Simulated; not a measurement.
# What PBE and CCSD(T) cost for CH9GaSi2

CH9GaSi2 (SMILES [SiH3][SiH2][CH2][GaH2]) has 13 atoms, and is taken here as neutral and with spin multiplicity 1. A run at the CCSD(T)/def2-TZVPP level (289 basis functions) took 5.2 min, on 4 threads of an Arm Neoverse V1. Every run below took under ten minutes.

Neighbour distances include: Ga–C 1.97 Å, Si–Si 2.34 Å, Si–C 1.87 Å, Ga–H 1.57 Å. Single points, computed with an electronic-structure code. Each one ran with 4 threads of an Arm Neoverse V1.

| Method | Basis | Energy (hartree) | Correlation energy (hartree) | HOMO–LUMO gap (eV) | Dipole (D) | Wall time | Notes |
| --- | --- | --- | --- | --- | --- | --- | --- |
| PBE-D4 | def2-TZVPP (289 functions) | −2546.71440 | – | 4.07 | 0.90 | 3.6 s | also forces |
| r²SCAN-D4 | def2-TZVPP (289 functions) | −2547.28099 | – | 4.56 | 0.92 | 7.0 s | also forces |
| PBE0-D4 | def2-TZVPP (289 functions) | −2546.82673 | – | 5.94 | – | 4.9 s |  |
| ωB97M-V | def2-TZVPP (289 functions) | −2547.17538 | – | 9.62 | 0.90 | 19 s | also forces |
| ωB97X-V | def2-TZVPP (289 functions) | −2547.09438 | – | 10.05 | – | 13 s |  |
| B2PLYP | def2-TZVPP (289 functions) | −2546.71464 | – | – | – | 8.5 s | 20 frozen orbitals |
| MP2 | def2-QZVPP (556 functions) | −2545.24596 | −0.94542 | – | – | 37 s | 20 frozen orbitals |
| CCSD(T) | def2-TZVPP (289 functions) | −2544.99509 | −0.75496 | – | – | 5.2 min | 20 frozen orbitals |

On like hardware and at like settings, r²SCAN-D4/def2-TZVPP took about 1.9 times as long as PBE-D4/def2-TZVPP, and ωB97M-V/def2-TZVPP about 5.3 times. No ratio to PBE-D4/def2-TZVPP is drawn for the other higher levels, since the runs differ in settings.

The CCSD(T)/def2-TZVPP run was launched with `dft run in.yaml --threads 4 --pin off --events-out ev --progress --plain --max-ram 10444MiB`.

Times are wall-clock times, each measured once on a shared host, where other jobs can slow it. The program was a development build of December 2026, and later builds may differ in speed. Unless noted, its times include a search for a lower state from other starts. Results belong to these settings; their convergence is not shown here.
